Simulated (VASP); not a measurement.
How long does r²SCAN take for PoF2?

The system is a crystal of composition PoF2. A run at the r²SCAN level (3 atoms, 14×14×14 k mesh) took 30 min in VASP, with 1 MPI rank on an AMD EPYC 9R14 (Zen 4).

Cell: 3 atoms, space group I4/mmm, edges of 4.516 Å, angles of 132.9°, 132.9° and 68.8°, 16.17 Å³ per atom. Single points with forces and stress, run with VASP 6.6.1. Settings: a 14×14×14 k mesh; no spin polarisation.

Method  Basis                  Gap (eV)  Pressure (GPa)  Largest force (eV/Å)  Wall time  Hardware                                                 Notes
PBE     PAW (F, Po_d), 600 eV  none      −0.5            0.002                 4.2 min    1 MPI rank, Intel Xeon Platinum 8488C (Sapphire Rapids)  also fields on a grid
r²SCAN  PAW (F, Po_d), 660 eV  none      −3.8            0.240                 30 min     1 MPI rank, AMD EPYC 9R14 (Zen 4)

No cost ratio is given, since the runs differ in hardware and settings. The time of r²SCAN includes a first step with PBE, which took 5.6 min. A busy host probably lengthened the run of PBE.

Each step of the r²SCAN run was launched with:
    mpirun -np 1 vasp_std > vasp.out

Times are wall-clock times, each measured once on a host shared with other jobs, which makes it rough. Results belong to these settings; their convergence is not shown here.
